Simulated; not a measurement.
# How long does PBE0 take for CH4AlClSi?

CH4AlClSi (SMILES [SiH2]=[CH][AlH][Cl]) has 8 atoms, and is taken here as neutral and with spin multiplicity 3, which need not be its ground state. A run at the PBE0/def2-TZVPD level (205 basis functions) needed 17 s, on 1 thread of an AMD EPYC (Zen 3).

Neighbour distances include: Al–Cl 2.12 Å, Si–C 1.72 Å, Al–C 1.90 Å, Si–H 1.48 to 1.49 Å. Single point, computed with an electronic-structure code. Settings: def2-TZVPD (205 functions); unrestricted. PBE0 took 17 s on 1 thread of an AMD EPYC (Zen 3). Result: energy −1032.16409 hartree.

Another geometry was used too. Neighbour distances include: Al–Cl 2.03 Å, Si–C 1.77 Å, Al–C 1.94 Å, Si–H 1.46 to 1.47 Å. Single point, run with an electronic-structure code. Settings: def2-SVP (88 functions); unrestricted; no search from other starts. r²SCAN-D4 took 11 s on 1 thread of an AMD EPYC (Zen 3). Result: energy −1032.11835 hartree.

The PBE0/def2-TZVPD run was launched with `dft run input.yaml --threads 1 --pin off --max-ram 2610MiB --events-out events.jsonl --progress --plain --runs-dir runs`.

Times are wall-clock times, each measured once on a shared host, where other jobs can slow it. The times of the program are those of a development build of December 2026. Unless noted, its times include a search for a lower state from other starts. The results hold for the settings shown, and need not be converged.
